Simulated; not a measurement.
# How long does PBE0 take for C4H2Be?

C4H2Be has 7 atoms, and is taken here with a charge of −1 and with spin multiplicity 2. A run at the PBE0-D4/def2-TZVPD level (188 basis functions) finished in 10 s, on 4 threads of an Arm Neoverse V2, building on an earlier run. Every run below took under a minute.

Neighbour distances: C–C 1.23 Å, Be–C 1.63 Å, C–H 1.08 Å. Single points, computed with an electronic-structure code. Settings: def2-TZVPD (188 functions); unrestricted; no search from other starts; started from an earlier run. Each run used 4 threads of an Arm Neoverse V2.

| Method | Energy (hartree) | Wall time |
| --- | --- | --- |
| PBE-D4 | −168.08736 | 20 s |
| r²SCAN-D4 | −168.21364 | 12 s |
| PBE0-D4 | −168.09424 | 10 s |

No ratio to PBE-D4 is drawn for r²SCAN-D4 or PBE0-D4, because of a start from an earlier run. The highest filled level lies above zero in at least one run, where the extra charge is then held only by the finite basis.

The PBE0-D4 run was launched with `dft run in.yaml --threads 4 --pin off --events-out ev --progress --plain --max-ram 3916MiB`.

Times are wall-clock times, each measured once on a shared host, where other jobs can slow it. The times of the program are those of a development build of December 2026. Results belong to these settings; their convergence is not shown here.
